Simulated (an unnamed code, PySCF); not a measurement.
What r²SCAN cost for C3H10SSi2

C3H10SSi2 (SMILES [SiH3]SC1CC[SiH2]1) has 16 atoms, and is taken here as neutral and with spin multiplicity 1.

Neighbour distances include: Si–S 2.13 Å, C–S 1.83 Å, Si–C 1.91 to 1.92 Å, C–C 1.54 Å. Single points, run with the unnamed code. Hardware for each run: 2 threads of an Intel Xeon at 2.7 GHz.

Method     Basis                     Energy (hartree)  HOMO–LUMO gap (eV)  Wall time  Notes
r²SCAN-D4  def2-SVP (146 functions)  −1096.95029       5.08                3.3 s      no search from other starts
HF         STO-3G (52 functions)     −1082.44584       –                   0.45 s

No cost ratio is given, since the runs differ in settings.

Another geometry was used too. Neighbour distances include: Si–S 2.14 Å, C–S 1.82 Å, Si–C 1.90 to 1.91 Å, C–C 1.55 Å. NMR calculation, run with PySCF 2.14.0 (with in-house routines). Settings: pcSseg-1 (173 functions); density fitting; B3LYP. Result: mean C shielding 154.8 ppm, mean H shielding 28.13 ppm, HOMO–LUMO gap 6.21 eV.

The r²SCAN-D4/def2-SVP run was launched with:
    dft run input.yaml --threads 2 --pin off --max-ram 5220MiB --events-out events.jsonl --progress --plain --runs-dir runs

Each time is the wall time of a single run on a shared host, where other jobs can slow it. The unnamed code was a development build of December 2026, and later builds may differ in speed. Unless noted, its times include a search for a lower state from other starts. The results hold for the settings shown, and need not be converged.
